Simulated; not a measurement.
# Timings for C2H7BO2S: PBE, CCSD(T) and more

C2H7BO2S has 13 atoms, and is taken here as neutral and with spin multiplicity 1. A run at the CCSD(T)/def2-QZVPP level (555 basis functions) finished in 52 s, on one NVIDIA H100 GPU and 4 threads of an AMD EPYC 7R13 (Zen 3). Every run below took under a minute.

Neighbour distances include: B–S 1.83 Å, C–O 1.40 to 1.41 Å, B–O 1.35 to 1.36 Å, S–H 1.35 Å. Single points, run with an electronic-structure code. Each one ran with one NVIDIA H100 GPU and 4 threads of an AMD EPYC 7R13 (Zen 3).

| Method | Basis | Energy (hartree) | Dipole (D) | Wall time | Notes |
| --- | --- | --- | --- | --- | --- |
| PBE-D4 | def2-TZVPP | −653.66590 | 2.48 | 3.9 s | also forces |
| r²SCAN-D4 | def2-TZVPP | −653.97740 | 2.57 | 3.4 s | also forces |
| B3LYP-D4 | def2-TZVPP | −654.18642 | 2.54 | 2.8 s | also forces |
| PBE0-D4 | def2-TZVPP | −653.71670 | 2.56 | 3.5 s | also forces |
| ωB97M-V | def2-TZVPP | −654.01941 | 2.54 | 3.0 s | also forces |
| B2PLYP | def2-TZVPP | −653.81814 | – | 2.6 s |  |
| MP2 | def2-TZVPP | −653.07733 | – | 4.7 s |  |
| CCSD(T) | def2-TZVPP | −653.17172 | – | 6.9 s |  |
| CCSD(T) | def2-QZVPP (555 functions) | −653.27130 | – | 52 s |  |

No ratio to PBE-D4/def2-TZVPP is drawn for the higher levels, because of different settings or a GPU on a shared host.

Another geometry was used too. Neighbour distances include: B–S 1.83 Å, C–O 1.41 Å, B–O 1.35 to 1.36 Å, S–H 1.34 Å. Single points, computed with an electronic-structure code. Settings: def2-TZVPP. Each one ran with 2 threads of an AMD EPYC 7R13 (Zen 3).

| Method | Energy (hartree) | Correlation energy (hartree) | Wall time | Notes |
| --- | --- | --- | --- | --- |
| PBE-D4 | −653.66605 | – | 4.1 s |  |
| RPA@PBE | −653.69089 | −1.77374 | 14 s | 10 frozen orbitals |

No cost ratio is given, because of possibly different loads on the hosts.

The RPA@PBE/def2-TZVPP run was launched with `dft run in.yaml --threads 2 --pin off --events-out ev --progress --plain --max-ram 20480MiB --backend cpu`.

Each time is the wall time of a single run on a host shared with other jobs, which makes it rough. Other jobs may have used the GPU too. The times of the program are those of a development build of December 2026. Unless noted, its times include a search for a lower state from other starts. The results hold for the settings shown, and need not be converged.
